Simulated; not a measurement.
C2H6CrFNO2 at 9 levels of theory: results, times and hardware

C2H6CrFNO2 has 13 atoms, and is taken here as neutral and with spin multiplicity 1. A run at the CCSD(T)/def2-TZVPP level (334 basis functions) finished in 51 s, on one NVIDIA H100 GPU and 1 thread of an AMD EPYC 7R13 (Zen 3). Every run below took under a minute.

Neighbour distances include: Cr–F 1.72 Å, Cr–O 1.54 Å, Cr–N 1.76 Å, C–N 1.44 Å. Single points, computed with an electronic-structure code. Each one ran with one NVIDIA H100 GPU and 1 thread of an AMD EPYC 7R13 (Zen 3).

Method   Basis                       Energy (hartree)  Correlation energy (hartree)  Wall time  Notes
PBE      def2-TZVP (267 functions)   −1428.99878       –                             4.4 s      unrestricted
r²SCAN   def2-TZVP (267 functions)   −1429.40754       –                             4.3 s      unrestricted
HF       def2-SVP (145 functions)    −1425.55271       –                             23 s       unrestricted
B3LYP    def2-TZVP (267 functions)   −1429.59781       –                             3.5 s      unrestricted
PBE0     def2-TZVP (267 functions)   −1428.92308       –                             5.0 s      unrestricted
ωB97M-V  def2-TZVP (267 functions)   −1429.33608       –                             12 s       unrestricted
B2PLYP   def2-TZVP (267 functions)   −1429.04695       –                             19 s       15 frozen orbitals; unrestricted
MP2      def2-QZVPP (615 functions)  −1428.12105       −2.01038                      14 s       15 frozen orbitals
CCSD(T)  def2-TZVPP (334 functions)  −1427.90357       −1.83206                      51 s       15 frozen orbitals

No ratio to PBE/def2-TZVP is drawn for the higher levels, because of different settings or searches for a lower state. ⟨S²⟩ of the unrestricted determinant reaches 2.25, against 0.00 for a pure spin state.

The CCSD(T)/def2-TZVPP run was launched with:
    dft run in.yaml --threads 1 --pin off --events-out ev --progress --plain --max-ram 24576MiB --backend cuda --devices 0, --max-vram 18GiB

Times are wall-clock times, each measured once on a shared host, where other jobs can slow it. Other jobs may have used the GPU too. The times of the program are those of a development build of December 2026. Unless noted, its times include a search for a lower state from other starts. Results belong to these settings; their convergence is not shown here.
